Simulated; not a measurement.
C4H6BNO: results and run times by method

C4H6BNO (SMILES NB1C=CC(O)=C1) has 13 atoms, and is taken here as neutral and with spin multiplicity 3, which need not be its ground state. A run at the PBE0/def2-SVPD level (191 basis functions) needed 6.6 s, on 2 threads of an Intel Xeon 6975P-C (Granite Rapids).

Neighbour distances include: C–O 1.35 Å, C–C 1.35 to 1.50 Å, B–N 1.40 Å, B–C 1.57 to 1.60 Å. Single point, run with an electronic-structure code. Settings: def2-SVPD (191 functions); unrestricted. PBE0 took 6.6 s on 2 threads of an Intel Xeon 6975P-C (Granite Rapids). Result: energy −310.23118 hartree.

Another geometry was used too. Neighbour distances include: C–O 1.36 Å, C–C 1.33 to 1.48 Å, B–N 1.38 Å, B–C 1.56 to 1.59 Å. Single point, run with an electronic-structure code. Settings: def2-SVP (128 functions); unrestricted; no search from other starts. r²SCAN-D4 took 2.9 s on 2 threads of an Intel Xeon 6975P-C (Granite Rapids). Result: energy −310.39556 hartree.

The PBE0/def2-SVPD run was launched with:
    dft run input.yaml --threads 2 --pin off --max-ram 5220MiB --events-out events.jsonl --progress --plain --runs-dir runs

Each time is the wall time of a single run on a shared host, where other jobs can slow it. The times of the program are those of a development build of December 2026. Unless noted, its times include a search for a lower state from other starts. Results belong to these settings; their convergence is not shown here.
